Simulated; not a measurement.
The cost of calculations on CH7ClGeSi

CH7ClGeSi (SMILES [SiH3][CH](Cl)[GeH3]) has 11 atoms, and is taken here as neutral and with spin multiplicity 1. A run at the CCSD(T)/def2-TZVPP level (261 basis functions) took 3.4 min, on 4 threads of an Arm Neoverse V2. Every run below took under five minutes.

Neighbour distances include: Ge–C 1.97 Å, C–Cl 1.80 Å, Si–C 1.88 Å, Ge–H 1.53 to 1.54 Å. Single points, computed with an electronic-structure code. Each run used 4 threads of an Arm Neoverse V2.

Method        Basis                       Energy (hartree)  Correlation energy (hartree)  HOMO–LUMO gap (eV)  Dipole (D)  Wall time  Notes
LDA           def2-TZVPP (261 functions)  −2862.80535       –                             5.40                –           1.4 s
BLYP-D4       def2-TZVPP (261 functions)  −2869.06618       –                             5.47                –           2.4 s
B97M-V        def2-TZVPP (261 functions)  −2868.45581       –                             6.06                –           10 s
r²SCAN-D4     def2-TZVPP (261 functions)  −2868.94265       –                             6.01                1.42        6.0 s      also forces
CAM-B3LYP-D4  def2-TZVPP (261 functions)  −2869.15637       –                             10.06               –           4.5 s
HSE06-D4      def2-TZVPP (261 functions)  −2868.43518       –                             6.91                –           4.4 s
PBE0-D4       def2-TZVPP (261 functions)  −2868.45272       –                             7.68                –           3.9 s
PBE-QIDH      def2-TZVPP (261 functions)  −2867.94648       –                             –                   –           7.0 s      20 frozen orbitals
MP2           def2-QZVPP (496 functions)  −2866.89511       −1.06341                      –                   –           28 s       20 frozen orbitals
RPA@PBE       def2-TZVPP (261 functions)  −2866.99941       −1.30296                      –                   –           6.0 s      20 frozen orbitals
CCSD(T)       def2-TZVPP (261 functions)  −2866.61274       −0.84696                      –                   –           3.4 min    20 frozen orbitals

With matching settings and hardware, PBE-QIDH/def2-TZVPP took about 4.8 times as long as LDA/def2-TZVPP, RPA@PBE/def2-TZVPP about 4.1 times and CCSD(T)/def2-TZVPP about 140 times. No ratio to LDA/def2-TZVPP is drawn for r²SCAN-D4/def2-TZVPP or MP2/def2-QZVPP, since the runs differ in settings.

The CCSD(T)/def2-TZVPP run was launched with:
    dft run in.yaml --threads 4 --pin off --events-out ev --progress --plain --max-ram 10444MiB

Times are wall-clock times, each measured once on a shared host, where other jobs can slow it. The times of the program are those of a development build of December 2026. Unless noted, its times include a search for a lower state from other starts. The results hold for the settings shown, and need not be converged.
